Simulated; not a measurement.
# Timings for Ga2H2Br2F2: HF and r²SCAN

Ga2H2Br2F2 (SMILES [F][Ga-]1([Br])[F+][GaH2-][Br+]1) has 8 atoms, and is taken here as neutral and with spin multiplicity 1. A run at the r²SCAN-D4/def2-SVP level (166 basis functions) finished in 6.9 s, on 2 threads of an Arm Neoverse V1. Every run below took under ten seconds.

Neighbour distances: Ga–Br 2.25 to 2.59 Å, Ga–F 1.74 to 2.12 Å, Ga–H 1.53 Å. Single points, run with an electronic-structure code. Each run used 2 threads of an Arm Neoverse V1.
- r²SCAN-D4 (def2-SVP, 166 functions; no search from other starts): 6.9 s; energy −9197.75340 hartree, HOMO–LUMO gap 5.28 eV
- HF (STO-3G, 84 functions): 2.1 s; energy −9088.54283 hartree

No cost ratio is given, since the runs differ in settings.

The r²SCAN-D4/def2-SVP run was launched with `dft run input.yaml --threads 2 --pin off --max-ram 6090MiB --events-out events.jsonl --progress --plain --runs-dir runs`.

Times are wall-clock times, each measured once on a shared host, where other jobs can slow it. The program was a development build of December 2026, and later builds may differ in speed. Unless noted, its times include a search for a lower state from other starts. Results belong to these settings; their convergence is not shown here.
